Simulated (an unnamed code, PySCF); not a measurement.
# Timings for SbBr3: PBE, CCSD(T) and more

SbBr3 (SMILES [Br][Sb]([Br])[Br]) has 4 atoms, and is taken here as neutral and with spin multiplicity 1. A run at the CCSD(T)/def2-TZVPP level (194 basis functions) finished in 25 s in the unnamed code, on 4 threads of an Intel Xeon 6975P-C (Granite Rapids).

Neighbour distances: Sb–Br 2.50 Å. Single points, computed with the unnamed code. Settings: core potential. Each one ran with 4 threads of an Intel Xeon 6975P-C (Granite Rapids).

| Method | Basis | Energy (hartree) | Correlation energy (hartree) | HOMO–LUMO gap (eV) | Dipole (D) | Wall time | Notes |
| --- | --- | --- | --- | --- | --- | --- | --- |
| LDA | def2-TZVPP (194 functions) | −7951.83416 | – | 4.08 | – | 0.75 s |  |
| BLYP-D4 | def2-TZVPP (194 functions) | −7962.90747 | – | 4.11 | – | 1.2 s |  |
| B97M-V | def2-TZVPP (194 functions) | −7961.46948 | – | 4.71 | – | 4.1 s |  |
| r²SCAN-D4 | def2-TZVPP (194 functions) | −7962.91441 | – | 4.61 | 2.15 | 2.6 s | also forces |
| HSE06-D4 | def2-TZVPP (194 functions) | −7961.99392 | – | 5.22 | – | 2.7 s |  |
| LC-ωPBE | def2-TZVPP (194 functions) | −7961.81103 | – | 10.37 | – | 1.9 s |  |
| PBE0-D4 | def2-TZVPP (194 functions) | −7961.98168 | – | 5.97 | – | 2.4 s |  |
| B2PLYP | def2-TZVPP (194 functions) | −7961.50080 | – | – | – | 3.9 s | 31 frozen orbitals |
| MP2 | def2-QZVPP (349 functions) | −7959.15276 | −2.35584 | – | – | 14 s | 31 frozen orbitals |
| RPA@PBE | def2-TZVPP (194 functions) | −7958.23282 | −1.65633 | – | – | 3.3 s | 31 frozen orbitals |
| CCSD(T) | def2-TZVPP (194 functions) | −7957.84147 | −1.19674 | – | – | 25 s | 31 frozen orbitals |

With matching settings and hardware, B2PLYP/def2-TZVPP took about 3.1 times as long as BLYP-D4/def2-TZVPP, RPA@PBE/def2-TZVPP about 2.6 times and CCSD(T)/def2-TZVPP about 20 times. No ratio to BLYP-D4/def2-TZVPP is drawn for r²SCAN-D4/def2-TZVPP or MP2/def2-QZVPP, since the runs differ in settings.

Neighbour distances at the start: Sb–Br 2.55 Å. Geometry optimisations, computed with the unnamed code. Settings: core potential.

| Method | Basis | Energy (hartree) | Dipole (D) | Wall time | Hardware | Notes |
| --- | --- | --- | --- | --- | --- | --- |
| PBE-D4 | def2-SVP (122 functions) | −7960.75917 | 2.30 | 37 s | 2 threads, Intel Xeon at 2.5 GHz (Skylake/Cascade Lake) |  |
| r²SCAN-D4 | def2-TZVPP (194 functions) | −7962.91451 | 2.18 | 33 s | 4 threads, Arm Neoverse V2 |  |
| HF | def2-SVP (122 functions) | −7955.68007 | 2.80 | 2.2 min | 2 threads, Intel Xeon at 2.5 GHz (Skylake/Cascade Lake) |  |
| B3LYP-D4 | def2-TZVPP (194 functions) | −7963.03607 | 2.37 | 35 s | 4 threads, Arm Neoverse V2 |  |
| B2PLYP | def2-TZVPP (194 functions) | −7961.50093 | – | 84 s | 4 threads, Intel Xeon Platinum 8375C (Ice Lake) | 31 frozen orbitals |

No ratio to PBE-D4/def2-SVP is drawn for r²SCAN-D4/def2-TZVPP, B3LYP-D4/def2-TZVPP or B2PLYP/def2-TZVPP, since the runs differ in hardware and settings.

Another geometry was used too. Neighbour distances: Sb–Br 2.53 Å. Single points, run with PySCF 2.14.0. Settings: def2-TZVPP (194 functions); density fitting; core potential. Each one ran with 2 threads of an Intel Xeon Platinum 8375C (Ice Lake).

| Method | Energy (hartree) | HOMO–LUMO gap (eV) | Dipole (D) | Notes |
| --- | --- | --- | --- | --- |
| PBE-D4 | −7961.71124 | 4.00 | 2.17 |  |
| r²SCAN-D4 | −7962.91395 | 4.43 | 2.25 |  |
| ωB97M-V | −7962.39041 | 9.58 | 2.38 |  |
| B2PLYP | −7961.50067 | – | – | 31 frozen orbitals |

The CCSD(T)/def2-TZVPP run was launched with `dft run in.yaml --threads 4 --pin off --events-out ev --progress --plain --max-ram 10444MiB`.

Times are wall-clock times, each measured once on a shared host, where other jobs can slow it. The unnamed code was a development build of December 2026, and later builds may differ in speed. Unless noted, its times include a search for a lower state from other starts. The results hold for the settings shown, and need not be converged.
